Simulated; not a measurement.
How long does r²SCAN take for C3H5Cl2?

C3H5Cl2 (SMILES C[CH]C(Cl)Cl) has 10 atoms, and is taken here as neutral and with spin multiplicity 2. A run at the r²SCAN-D4/def2-SVP level (103 basis functions) took 5.4 s, on 2 threads of an Intel Xeon at 2.5 GHz (Skylake/Cascade Lake). Every run below took under ten seconds.

Neighbour distances: C–Cl 1.76 to 1.93 Å, C–C 1.42 to 1.47 Å, C–H 1.08 to 1.09 Å. Single points, run with an electronic-structure code. Settings: unrestricted. Hardware for each run: 2 threads of an Intel Xeon at 2.5 GHz (Skylake/Cascade Lake).

Method     Basis                     Energy (hartree)  Wall time  Notes
r²SCAN-D4  def2-SVP (103 functions)  −1037.16591       5.4 s      no search from other starts
HF         STO-3G (38 functions)     −1024.23030       0.74 s

No ratio is drawn from the two times, since the runs differ in settings.

The r²SCAN-D4/def2-SVP run was launched with:
    dft run input.yaml --threads 2 --pin off --max-ram 4350MiB --events-out events.jsonl --progress --plain --runs-dir runs

Times are wall-clock times, each measured once on a shared host, where other jobs can slow it. The times of the program are those of a development build of December 2026. Unless noted, its times include a search for a lower state from other starts. The results hold for the settings shown, and need not be converged.
